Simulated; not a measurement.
# Timings for Mo3B3: PBE, PBE0 and more

Mo3B3 has 6 atoms, and is taken here as neutral and with spin multiplicity 2. A run at the PBE0-D4/def2-TZVP level (213 basis functions) needed 52 s, on 4 threads of an Arm Neoverse N1, building on an earlier run. Every run below took under five minutes.

Neighbour distances: Mo–Mo 2.35 to 3.33 Å, Mo–B 2.01 to 2.45 Å, B–B 1.62 Å. Single points, computed with an electronic-structure code. Settings: def2-TZVP (213 functions); unrestricted; no search from other starts; core potential; started from an earlier run. Hardware for each run: 4 threads of an Arm Neoverse N1.
- LDA: 7.0 s; energy −277.92879 hartree
- PBE-D4 (also forces): 17 s; energy −279.06631 hartree, dipole 1.82 D
- r²SCAN-D4: 81 s; energy −279.10699 hartree
- BHLYP-D4: 60 s; energy −278.54610 hartree
- PBE0-D4: 52 s; energy −278.88574 hartree

No ratio to PBE-D4 is drawn for r²SCAN-D4, BHLYP-D4 or PBE0-D4, since the runs differ in settings. ⟨S²⟩ of the unrestricted determinant reaches 1.74, against 0.75 for a pure spin state.

The PBE0-D4 run was launched with `dft run in.yaml --threads 4 --pin off --events-out ev --progress --plain --max-ram 4787MiB`.

Each time is the wall time of a single run on a host shared with other jobs, which makes it rough. The times of the program are those of a development build of December 2026. Results belong to these settings; their convergence is not shown here.
